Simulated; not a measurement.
# What MP2 and CCSD(T) cost for CH10NPSi3

CH10NPSi3 has 16 atoms, and is taken here as neutral and with spin multiplicity 1. A run at the CCSD(T)/def2-SVP level (150 basis functions) needed 20 s, on 4 threads of an Arm Neoverse V1. Every run below took under a minute.

Neighbour distances include: Si–P 2.29 Å, Si–Si 2.74 Å, Si–N 1.76 Å, Si–C 1.91 Å. Single points, computed with an electronic-structure code. Each one ran with 4 threads of an Arm Neoverse V1.

| Method | Basis | Energy (hartree) | Correlation energy (hartree) | Wall time | Notes |
| --- | --- | --- | --- | --- | --- |
| MP2 | def2-TZVPP (370 functions) | −1306.70014 | −0.90417 | 11 s | 22 frozen orbitals |
| CCSD(T) | def2-SVP (150 functions) | −1306.09304 | −0.83426 | 20 s | 22 frozen orbitals |

No cost ratio is given, since the runs differ in settings.

The CCSD(T)/def2-SVP run was launched with `dft run input.yaml --threads 4 --pin off --max-ram 7830MiB --events-out events.jsonl --progress --plain --runs-dir runs`.

Each time is the wall time of a single run on a shared host, where other jobs can slow it. The times of the program are those of a development build of December 2026. Unless noted, its times include a search for a lower state from other starts. Results belong to these settings; their convergence is not shown here.
